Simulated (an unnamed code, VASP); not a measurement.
What r²SCAN cost for Mn3P

The system is a crystal of composition Mn3P. A run at the r²SCAN level (4 atoms, 5×5×5 k mesh) took 1.9 s in the unnamed code, on 1 thread of an Intel Xeon 6975P-C (Granite Rapids).

Cell: 4 atoms, space group Pm-3m, edges of 3.730 Å, angles of 90°, 12.98 Å³ per atom. Single point with forces and stress, run with the unnamed code. Settings: plane waves to 500 eV with PAW; a 5×5×5 k mesh; no spin polarisation. r²SCAN took 1.9 s on 1 thread of an Intel Xeon 6975P-C (Granite Rapids). Result: no gap, pressure −36.3 GPa.

Another cell: 4 atoms, space group Pm-3m, edges of 4.409 Å, angles of 90°, 21.43 Å³ per atom. Single point with populations and fields on a grid, run with VASP 6.6.1. Settings: plane waves to 500 eV with PAW (Mn_pv, P); a 10×10×10 k mesh; spin-polarised; PBE. Result: no gap, pressure −16.3 GPa, net moment 12.88 μB.

The r²SCAN run was launched with:
    dft run input.yaml --threads 1 --pin off --max-ram 2560MiB --backend cpu --events-out ev --progress --plain --runs-dir out

Each time is the wall time of a single run on a shared host, where other jobs can slow it. The times of the unnamed code are those of a development build of December 2026. The results hold for the settings shown, and need not be converged.
